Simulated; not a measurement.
# The cost of calculations on Li4Al2

Li4Al2 has 6 atoms, and is taken here as neutral and with spin multiplicity 3, which need not be its ground state. A run at the PBE0-D4/def2-TZVP level (130 basis functions) finished in 2.0 s, on 4 threads of an Intel Xeon 6975P-C (Granite Rapids). Every run below took under ten seconds.

Neighbour distances: Al–Al 2.48 Å, Li–Al 2.59 to 2.75 Å. Single points, computed with an electronic-structure code. Settings: def2-TZVP (130 functions); unrestricted; no search from other starts. Each one ran with 4 threads of an Intel Xeon 6975P-C (Granite Rapids).

| Method | Energy (hartree) | Wall time | Notes |
| --- | --- | --- | --- |
| PBE-D4 | −514.57943 | 1.2 s | started from an earlier run |
| r²SCAN-D4 | −514.85894 | 2.6 s | started from an earlier run |
| PBE0-D4 | −514.63295 | 2.0 s |  |

No ratio to PBE-D4 is drawn for r²SCAN-D4 or PBE0-D4, because of different settings or a start from an earlier run.

The PBE0-D4 run was launched with `dft run in.yaml --threads 4 --pin off --events-out ev --progress --plain --max-ram 3916MiB`.

Times are wall-clock times, each measured once on a host shared with other jobs, which makes it rough. The times of the program are those of a development build of December 2026. Results belong to these settings; their convergence is not shown here.
